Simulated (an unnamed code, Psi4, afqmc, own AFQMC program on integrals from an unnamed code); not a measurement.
NH: results and run times by method

NH has 2 atoms, and is taken here as neutral and with spin multiplicity 3, which need not be its ground state. A run at the CCSDT(Q)/cc-pVQZ level (85 basis functions) finished in 3.2 s in the unnamed code, on one NVIDIA H100 GPU and 2 threads of an AMD EPYC 7R13 (Zen 3).

Neighbour distances: N–H 1.04 Å. Single points, computed with the unnamed code.

Method    Basis                   Energy (hartree)  Correlation energy (hartree)  Wall time  Hardware                                               Notes
PBE       cc-pVQZ (85 functions)  −55.17401         –                             0.85 s     1 thread, Intel Xeon Platinum 8488C (Sapphire Rapids)  unrestricted
r²SCAN    cc-pVQZ (85 functions)  −55.21651         –                             1.2 s      1 thread, Intel Xeon Platinum 8488C (Sapphire Rapids)  unrestricted
HF        cc-pVQZ (85 functions)  −54.98505         –                             0.24 s     1 thread, Intel Xeon Platinum 8488C (Sapphire Rapids)  unrestricted
B3LYP     cc-pVQZ (85 functions)  −55.24761         –                             0.60 s     1 thread, Intel Xeon Platinum 8488C (Sapphire Rapids)  unrestricted
PBE0      cc-pVQZ (85 functions)  −55.18176         –                             0.79 s     1 thread, Intel Xeon Platinum 8488C (Sapphire Rapids)  unrestricted
ωB97M-V   cc-pVQZ (85 functions)  −55.22357         –                             2.0 s      1 thread, Intel Xeon Platinum 8488C (Sapphire Rapids)  unrestricted
B2PLYP    cc-pVQZ (85 functions)  −55.20710         –                             1.3 s      1 thread, Intel Xeon Platinum 8488C (Sapphire Rapids)  1 frozen orbital; unrestricted
MP2       6-31G (11 functions)    −54.99770         −0.05937                      0.12 s     1 thread, Intel Xeon Platinum 8488C (Sapphire Rapids)  1 frozen orbital; restricted open-shell; no search from other starts; also forces
RPA@PBE   cc-pVQZ (85 functions)  −55.26274         −0.28530                      0.85 s     1 thread, Intel Xeon Platinum 8488C (Sapphire Rapids)  1 frozen orbital; unrestricted
CCSD(T)   cc-pVQZ (85 functions)  −55.15457         −0.16953                      3.4 s      1 thread, Intel Xeon Platinum 8488C (Sapphire Rapids)  1 frozen orbital; unrestricted
CCSDT     cc-pVDZ (19 functions)  −55.09165         −0.13211                      1.5 s      1 thread, Intel Xeon Platinum 8488C (Sapphire Rapids)  1 frozen orbital; restricted open-shell; also forces
CCSDT(Q)  cc-pVQZ (85 functions)  −55.15514         −0.17010                      3.2 s      1 × NVIDIA H100 + 2 threads, AMD EPYC 7R13 (Zen 3)     1 frozen orbital; unrestricted
CCSDTQ    cc-pVDZ (19 functions)  −55.09182         −0.12532                      11 s       1 thread, Intel Xeon Platinum 8488C (Sapphire Rapids)  1 frozen orbital; unrestricted
full CI   cc-pVDZ (19 functions)  −55.09176         –                             1.1 s      1 thread, Intel Xeon Platinum 8488C (Sapphire Rapids)  1 frozen orbital; restricted open-shell

No ratio to PBE/cc-pVQZ is drawn for the higher levels, because of different hardware or settings or searches for a lower state. CCSDT(Q)/cc-pVQZ lies 0.57 millihartree below CCSD(T)/cc-pVQZ.

Neighbour distances at the start: N–H 1.04 Å. Geometry optimisations, run with the unnamed code. Settings: unrestricted.

Method     Basis                      Energy (hartree)  Correlation energy (hartree)  Dipole (D)  Wall time  Hardware                                                 Notes
PBE-D4     def2-TZVPP (45 functions)  −55.17226         –                             1.52        0.87 s     1 thread, Intel Xeon 6975P-C (Granite Rapids)
r²SCAN-D4  def2-TZVPP (45 functions)  −55.21464         –                             1.56        1.4 s      1 thread, Intel Xeon 6975P-C (Granite Rapids)
B3LYP-D4   def2-TZVPP (45 functions)  −55.24590         –                             1.57        0.73 s     1 thread, Intel Xeon 6975P-C (Granite Rapids)
B2PLYP     def2-TZVPP (45 functions)  −55.20206         –                             –           1.9 s      1 thread, Intel Xeon 6975P-C (Granite Rapids)            1 frozen orbital
MP2        def2-TZVPP (45 functions)  −55.11956         −0.13580                      –           0.62 s     1 thread, Intel Xeon 6975P-C (Granite Rapids)            1 frozen orbital
CCSD(T)    cc-pV(T+d)Z                −55.14069         −0.15954                      –           11 s       2 threads, Intel Xeon at 2.5 GHz (Skylake/Cascade Lake)  1 frozen orbital

No ratio to PBE-D4/def2-TZVPP is drawn for the higher levels, because of different hardware or settings or possibly different numbers of steps.

Neighbour distances: N–H 1.04 Å. Single points, computed with afqmc (an in-house AFQMC program). Settings: unrestricted; 6 correlated electrons; integrals made beforehand.

Method      Basis                       Energy (hartree)  Notes
AFQMC/CISD  6-31++G** (24 functions)    −55.09397         phaseless, with the CISD trial state; statistical error 0.12 millihartree
AFQMC/CISD  aug-cc-pVTZ (69 functions)  −55.14562         phaseless, with the CISD trial state; statistical error 0.09 millihartree

Neighbour distances: N–H 1.04 Å. Single points, run with Psi4 1.11. Settings: aug-cc-pVTZ (69 functions); unrestricted.

Method      Energy (hartree)  Correlation energy (hartree)  Dipole (D)  Notes
PBE         −55.17173         –                             1.48
r²SCAN      −55.21413         –                             1.52
HF          −54.98256         –                             1.64
B3LYP       −55.24521         –                             1.52        also forces
DSD-PBEP86  −55.15302         –                             –           1 frozen orbital; density fitting for correlation
MP2         −55.12206         −0.13951                      –           1 frozen orbital
MP3         −55.13825         −0.15569                      –           1 frozen orbital
CCSD(T)     −55.14512         −0.16256                      –           1 frozen orbital

No ratio to PBE is drawn for the higher levels, since the runs differ in hardware or settings. MP2 gives 86 % of the correlation energy of CCSD(T).

The CCSDT(Q)/cc-pVQZ run was launched with:
    dft run in.yaml --threads 2 --pin off --events-out ev --progress --plain --max-ram 16896MiB --backend cuda --devices 0, --max-vram 18GiB

Times are wall-clock times, each measured once on a host shared with other jobs, which makes it rough. Other jobs may have used the GPU too. The times of the unnamed code are those of a development build of December 2026. Unless noted, its times include a search for a lower state from other starts. Results belong to these settings; their convergence is not shown here.
